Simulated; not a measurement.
# C2H6ClGeN at 8 levels of theory: results, times and hardware

C2H6ClGeN (SMILES NC(Cl)=[CH][GeH3]) has 11 atoms, and is taken here as neutral and with spin multiplicity 1. A run at the CCSD(T)/def2-TZVPP level (267 basis functions) finished in 6.0 min, on 4 threads of an Arm Neoverse V1.

Neighbour distances include: Ge–C 1.93 Å, C–Cl 1.74 Å, C–N 1.37 Å, C–C 1.33 Å. Single points, computed with an electronic-structure code. Each run used 4 threads of an Arm Neoverse V1.

| Method | Basis | Energy (hartree) | Correlation energy (hartree) | HOMO–LUMO gap (eV) | Dipole (D) | Wall time | Notes |
| --- | --- | --- | --- | --- | --- | --- | --- |
| PBE-D4 | def2-TZVPP (267 functions) | −2671.15268 | – | 4.50 | 2.79 | 3.3 s | also forces |
| r²SCAN-D4 | def2-TZVPP (267 functions) | −2671.70496 | – | 4.91 | 2.84 | 8.0 s | also forces |
| PBE0-D4 | def2-TZVPP (267 functions) | −2671.25439 | – | 6.55 | – | 4.9 s |  |
| ωB97M-V | def2-TZVPP (267 functions) | −2671.61655 | – | 10.68 | 2.67 | 17 s | also forces |
| ωB97X-V | def2-TZVPP (267 functions) | −2671.52048 | – | 10.93 | – | 11 s |  |
| B2PLYP | def2-TZVPP (267 functions) | −2671.20263 | – | – | – | 9.0 s | 17 frozen orbitals |
| MP2 | def2-QZVPP (510 functions) | −2669.94888 | −1.30848 | – | – | 35 s | 17 frozen orbitals |
| CCSD(T) | def2-TZVPP (267 functions) | −2669.65350 | −1.07395 | – | – | 6.0 min | 17 frozen orbitals |

On like hardware and at like settings, r²SCAN-D4/def2-TZVPP took about 2.4 times as long as PBE-D4/def2-TZVPP, and ωB97M-V/def2-TZVPP about 5.0 times. No ratio to PBE-D4/def2-TZVPP is drawn for the other higher levels, since the runs differ in settings.

The CCSD(T)/def2-TZVPP run was launched with `dft run in.yaml --threads 4 --pin off --events-out ev --progress --plain --max-ram 10444MiB`.

Each time is the wall time of a single run on a shared host, where other jobs can slow it. The times of the program are those of a development build of December 2026. Unless noted, its times include a search for a lower state from other starts. The results hold for the settings shown, and need not be converged.
